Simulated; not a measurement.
LiGaTe2: results and run times by method

The system is a crystal of composition LiGaTe2. A run at the HSE06 level (4 atoms, 4×4×4 k mesh) finished in 21 s, on 4 threads of an Arm Neoverse V2. Every run below took under a minute.

Cell: 4 atoms, space group R-3m, edges of 7.404 Å, angles of 31.7°, 24.88 Å³ per atom. Single points with forces and stress, computed with an electronic-structure code. Settings: no spin polarisation. Hardware for each run: 4 threads of an Arm Neoverse V2.

Method  Basis        k mesh  Gap (eV)  Pressure (GPa)  Largest force (eV/Å)  Wall time  Notes
r²SCAN  PAW, 500 eV  6×6×6   none      0.0             0.000                 4.7 s      also fields on a grid
HSE06   PAW, 420 eV  4×4×4   none      −0.3            0.093                 21 s

No cost ratio is given, since the runs differ in settings.

The HSE06 run was launched with:
    dft run input.yaml --threads 4 --pin off --max-ram 3686MiB --backend cpu --events-out ev --progress --plain --runs-dir out

Times are wall-clock times, each measured once on a shared host, where other jobs can slow it. The times of the program are those of a development build of December 2026. The 4×4×4 mesh is coarse, and a denser one would cost more. The results hold for the settings shown, and need not be converged.
